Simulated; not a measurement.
# C4H4FN2 at 3 levels of theory: results, times and hardware

C4H4FN2 (SMILES Fc1c[nH+]ccn1) has 11 atoms, and is taken here with a charge of +1 and with spin multiplicity 1. A run at the CCSD(T)/def2-SVP level (118 basis functions) needed 14 s, on 2 threads of an Intel Xeon. Every run below took under a minute.

Neighbour distances include: C–F 1.29 Å, C–N 1.31 to 1.34 Å, C–C 1.39 to 1.40 Å, N–H 1.02 Å. Single points, run with an electronic-structure code. Each one ran with 2 threads of an Intel Xeon.
- MP2 (def2-TZVPP, 273 functions; 7 frozen orbitals): 11 s; energy −363.26758 hartree, correlation energy −1.24889 hartree
- CCSD(T) (def2-SVP, 118 functions; 7 frozen orbitals): 14 s; energy −362.67332 hartree, correlation energy −1.07796 hartree

No ratio is drawn from the two times, since the runs differ in settings.

Another geometry was used too. Neighbour distances include: C–F 1.30 Å, C–N 1.32 to 1.34 Å, C–C 1.39 to 1.41 Å, N–H 1.02 Å. Single point, computed with an electronic-structure code. Settings: def2-SVP (118 functions); no search from other starts. r²SCAN-D4 took 1.7 s on 2 threads of an Intel Xeon. Result: energy −363.43863 hartree.

The CCSD(T)/def2-SVP run was launched with `dft run input.yaml --threads 2 --pin off --max-ram 4350MiB --events-out events.jsonl --progress --plain --runs-dir runs`.

Times are wall-clock times, each measured once on a shared host, where other jobs can slow it. The program was a development build of December 2026, and later builds may differ in speed. Unless noted, its times include a search for a lower state from other starts. The results hold for the settings shown, and need not be converged.
